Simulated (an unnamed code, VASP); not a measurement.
# BaBr: PBE and r²SCAN

The system is a crystal of composition BaBr. A relaxation of cell and atoms at the r²SCAN level (2 atoms, 5×5×5 k mesh) needed 8.5 s in the unnamed code, on 1 thread of an Arm Neoverse V2.

Starting cell: 2 atoms, space group Fm-3m, edges of 4.637 Å, angles of 60°, 35.26 Å³ per atom. Relaxation of cell and atoms, run with the unnamed code. Settings: plane waves to 500 eV with PAW; a 5×5×5 k mesh; no spin polarisation. r²SCAN took 8.5 s on 1 thread of an Arm Neoverse V2. Result: relaxed volume 35.59 Å³/atom, no gap.

Another cell: 2 atoms, space group Fm-3m, edges of 4.543 Å, angles of 60°, 33.14 Å³ per atom. Single point, computed with VASP 6.6.1. Settings: plane waves to 500 eV with PAW (Ba_sv, Br); a 9×9×9 k mesh; no spin polarisation; PBE. Result: no gap, pressure 3.7 GPa.

The r²SCAN run was launched with `dft run input.yaml --threads 1 --pin off --max-ram 2560MiB --backend cpu --events-out ev --progress --plain --runs-dir out`.

Each time is the wall time of a single run on a host shared with other jobs, which makes it rough. The unnamed code was a development build of December 2026, and later builds may differ in speed. The results hold for the settings shown, and need not be converged.
